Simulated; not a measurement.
# What PBE and HSE06 cost for In16CHO23

The system is a supercell of composition In16CHO23. A run at the HSE06 level (41 atoms, 1×1×1 shifted k mesh) finished in 76 s, on 8 threads of an Intel Xeon 6975P-C (Granite Rapids), building on an earlier run.

Cell: 41 atoms, edges of 8.910 Å, angles of 109.5°, 13.28 Å³ per atom. Single points with forces, run with an electronic-structure code. Settings: a 1×1×1 shifted k mesh; spin-polarised; total moment held. Hardware for each run: 8 threads of an Intel Xeon 6975P-C (Granite Rapids).

| Method | Basis | Gap (eV) | Largest force (eV/Å) | Net moment (μB) | Wall time | Notes |
| --- | --- | --- | --- | --- | --- | --- |
| LDA | PAW (an earlier set), 420 eV | 0.53 | 0.261 | 1.00 | 7.4 s |  |
| PBE | PAW (an earlier set), 550 eV | 0.74 | 0.021 | 1.00 | 7.6 s |  |
| r²SCAN | PAW (an earlier set), 500 eV | 1.24 | 0.293 | 1.00 | 11 s |  |
| HSE06 | PAW (an earlier set), 420 eV | 1.97 | 0.269 | 1.00 | 76 s | started from an earlier run; also populations, field gradients and analysis of states |

No ratio to PBE is drawn for r²SCAN or HSE06, since the runs differ in settings. From LDA to HSE06 the gap goes from 0.53 to 1.97 eV.

The HSE06 run was launched with `dft run input.yaml --threads 8 --pin off --max-ram 18841MiB --backend cpu --events-out ev --progress --plain --runs-dir out`.

Times are wall-clock times, each measured once on a shared host, where other jobs can slow it. The times of the program are those of a development build of December 2026. With spin, its times can include a search for a lower state. Gaps lie between the cell's highest filled and lowest empty level on the k mesh. The 1×1×1 mesh is coarse, and a denser one would cost more. Results belong to these settings; their convergence is not shown here.
